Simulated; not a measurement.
# Timings for CH4CuSe: r²SCAN and PBE0

CH4CuSe (SMILES C[SeH+][Cu]) has 7 atoms, and is taken here with a charge of +1 and with spin multiplicity 3, which need not be its ground state. A run at the PBE0/def2-TZVPD level (178 basis functions) needed 38 s, on 2 threads of an Arm Neoverse V1. Every run below took under a minute.

Neighbour distances: Cu–Se 2.17 Å, C–Se 1.99 Å, Se–H 1.49 Å, C–H 1.09 Å. Single point, run with an electronic-structure code. Settings: def2-TZVPD (178 functions); unrestricted. PBE0 took 38 s on 2 threads of an Arm Neoverse V1. Result: energy −4081.66086 hartree.

Another geometry was used too. Neighbour distances: Cu–Se 2.37 Å, C–Se 1.96 Å, Se–H 1.45 Å, C–H 1.09 Å. Single point, run with an electronic-structure code. Settings: def2-SVP (97 functions); unrestricted; no search from other starts. r²SCAN-D4 took 5.1 s on 2 threads of an Arm Neoverse V1. Result: energy −4081.63072 hartree.

The PBE0/def2-TZVPD run was launched with `dft run input.yaml --threads 2 --pin off --max-ram 4350MiB --events-out events.jsonl --progress --plain --runs-dir runs`.

Each time is the wall time of a single run on a host shared with other jobs, which makes it rough. The times of the program are those of a development build of December 2026. Unless noted, its times include a search for a lower state from other starts. Results belong to these settings; their convergence is not shown here.
